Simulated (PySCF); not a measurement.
What mPW1PW91 and PBE0 cost for C7H11OP

C7H11OP (SMILES CC(C)(C)c1cpco1) has 20 atoms, and is taken here as neutral and with spin multiplicity 1. An NMR calculation at the PBE0/pcSseg-1 level (215 basis functions) took 40 s in PySCF, on 1 thread of an Intel Xeon Platinum 8488C (Sapphire Rapids). Every run below took under a minute.

Neighbour distances: C–P 1.71 to 1.78 Å, C–O 1.34 to 1.35 Å, C–C 1.36 to 1.54 Å, C–H 1.09 to 1.10 Å. NMR calculations, run with PySCF 2.14.0 (with in-house routines). Settings: pcSseg-1 (215 functions); density fitting. Hardware for each run: 1 thread of an Intel Xeon Platinum 8488C (Sapphire Rapids).

Method    Mean C shielding (ppm)  Mean H shielding (ppm)  HOMO–LUMO gap (eV)  Wall time  Notes
PBE0      96.8                    28.69                   5.88                40 s       continuum solvent, dimethylsulfoxide
mPW1PW91  96.2                    28.85                   5.92                41 s

No cost ratio is given, since the runs differ in settings.

Each time is the wall time of a single run on a host shared with other jobs, which makes it rough. The results hold for the settings shown, and need not be converged.
